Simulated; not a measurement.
# Timings for Li5GeAs3: PBE, r²SCAN and more

The system is a crystal of composition Li5GeAs3. A run at the r²SCAN level (18 atoms, 6×6×4 k mesh) needed 2.0 min, on 1 thread of an Intel Xeon 6975P-C (Granite Rapids). Every run below took under five minutes.

Cell: 18 atoms, space group C2/c, edges of 7.396, 7.396 and 8.673 Å, angles of 107°, 107° and 48.5°, 18.70 Å³ per atom. Single points with forces, stress, populations, fields on a grid and field gradients, run with an electronic-structure code. Settings: a 6×6×4 k mesh; no spin polarisation. Hardware for each run: 1 thread of an Intel Xeon 6975P-C (Granite Rapids).
- PBE (plane waves to 420 eV with PAW): 60 s; no gap, pressure −0.2 GPa, largest force 0.089 eV/Å
- PBEsol (plane waves to 420 eV with PAW): 62 s; no gap, pressure −1.6 GPa, largest force 0.168 eV/Å
- r²SCAN (plane waves to 500 eV with PAW): 2.0 min; no gap, pressure −1.1 GPa, largest force 0.315 eV/Å

No ratio to PBE is drawn for r²SCAN, since the runs differ in settings.

The r²SCAN run was launched with `dft run input.yaml --threads 1 --pin off --max-ram 2560MiB --backend cpu --events-out ev --progress --plain --runs-dir out`.

Each time is the wall time of a single run on a shared host, where other jobs can slow it. The times of the program are those of a development build of December 2026. The results hold for the settings shown, and need not be converged.
